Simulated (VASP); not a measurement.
# What PBEsol and HSE06 cost for Si8C8H4

The system is a slab of composition Si8C8H4. A run at the HSE06 level (20 atoms, 4×3×1 k mesh) took 18 min in VASP, on one NVIDIA H100 GPU and 4 MPI ranks on an AMD EPYC 7R13 (Zen 3).

Cell: 20 atoms, edges of 3.081, 4.357 and 26.283 Å, angles of 90°. Single points with forces, stress and fields on a grid, run with VASP 6.6.1. Settings: plane waves to 520 eV with PAW (C, H, Si); no spin polarisation.

| Method | k mesh | Gap (eV) | Largest force (eV/Å) | Wall time | Hardware | Notes |
| --- | --- | --- | --- | --- | --- | --- |
| PBEsol | 6×4×1 | 1.69 | 0.037 | 6.7 min | 1 MPI rank, AMD EPYC (Zen 5) |  |
| HSE06 | 4×3×1 | 2.73 | 0.335 | 18 min | 1 × NVIDIA H100 + 4 MPI ranks, AMD EPYC 7R13 (Zen 3) | PRECFOCK = Fast |

No ratio is drawn from the two times, since the runs differ in hardware and settings. The time of HSE06 includes a first step with PBE, which took 90 s. A busy host probably lengthened the run of HSE06.

Each step of the HSE06 run was launched with `mpirun -np 4 vasp_std > vasp.out`.

Times are wall-clock times, each measured once on a host shared with other jobs, which makes it rough. Other jobs may have used the GPU too. Gaps lie between the cell's highest filled and lowest empty level on the k mesh. The results hold for the settings shown, and need not be converged.
